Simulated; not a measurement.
# Timings for C5H15NO3Ti: PBE, MP2 and more

C5H15NO3Ti has 25 atoms, and is taken here as neutral and with spin multiplicity 1. A run at the MP2/def2-SVP level (232 basis functions) took 7.5 s, on 4 threads of an Arm Neoverse V1, building on an earlier run.

Neighbour distances include: Ti–O 1.80 Å, Ti–N 1.89 Å, Ti–C 2.94 Å, C–O 1.39 Å. Single points, computed with an electronic-structure code. Settings: no search from other starts. Each one ran with 4 threads of an Arm Neoverse V1.

| Method | Basis | Energy (hartree) | Correlation energy (hartree) | HOMO–LUMO gap (eV) | Dipole (D) | Wall time | Notes |
| --- | --- | --- | --- | --- | --- | --- | --- |
| PBE-D4 | def2-TZVP (414 functions) | −1329.03333 | – | 3.33 | 0.72 | 11 s | started from an earlier run; also forces |
| r²SCAN-D4 | def2-TZVP (414 functions) | −1329.52335 | – | 3.64 | – | 18 s | started from an earlier run |
| HF | def2-TZVP (414 functions) | −1325.83483 | – | 11.77 | – | 17 s | started from an earlier run |
| B3LYP-D4 | 6-31G (138 functions) | −1329.48719 | – | 5.04 | – | 4.9 s |  |
| PBE0-D4 | def2-TZVP (414 functions) | −1329.05928 | – | 5.56 | – | 20 s | started from an earlier run |
| PBE-QIDH | def2-TZVP (414 functions) | −1328.83040 | – | – | – | 36 s | 14 frozen orbitals; started from an earlier run |
| MP2 | def2-SVP (232 functions) | −1326.94231 | −1.76873 | – | – | 7.5 s | 14 frozen orbitals; started from an earlier run |

No ratio to PBE-D4/def2-TZVP is drawn for the higher levels, since the runs differ in settings.

The MP2/def2-SVP run was launched with `dft run in.yaml --threads 4 --pin off --events-out ev --progress --plain --max-ram 6963MiB`.

Each time is the wall time of a single run on a host shared with other jobs, which makes it rough. The program was a development build of December 2026, and later builds may differ in speed. The results hold for the settings shown, and need not be converged.
